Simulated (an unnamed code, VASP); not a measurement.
# Zr2Pb3C3: results and run times by method

The system is a crystal of composition Zr2Pb3C3. A run at the r²SCAN level (8 atoms, 6×6×6 k mesh) finished in 33 s in the unnamed code, on 1 thread of an Intel Xeon Platinum 8488C (Sapphire Rapids).

Starting cell: 8 atoms, space group P4/mmm, edges of 5.388, 5.388 and 5.910 Å, angles of 90°, 21.45 Å³ per atom. Relaxation of cell and atoms, run with VASP 6.6.1. Settings: plane waves to 600 eV with PAW (C, Pb_d, Zr_sv); a 6×6×6 k mesh; no spin polarisation; PBE. Result: relaxed volume 21.95 Å³/atom, no gap.

Another cell: 8 atoms, space group P4/mmm, edges of 5.425, 5.425 and 5.969 Å, angles of 90°, 21.96 Å³ per atom. Single point with forces and stress, run with the unnamed code. Settings: plane waves to 500 eV with PAW; a 6×6×6 k mesh; no spin polarisation. r²SCAN took 33 s on 1 thread of an Intel Xeon Platinum 8488C (Sapphire Rapids). Result: no gap, pressure −1.1 GPa, largest force 0.368 eV/Å.

The r²SCAN run was launched with `dft run input.yaml --threads 1 --pin off --max-ram 2560MiB --backend cpu --events-out ev --progress --plain --runs-dir out`.

Times are wall-clock times, each measured once on a shared host, where other jobs can slow it. The times of the unnamed code are those of a development build of December 2026. The results hold for the settings shown, and need not be converged.
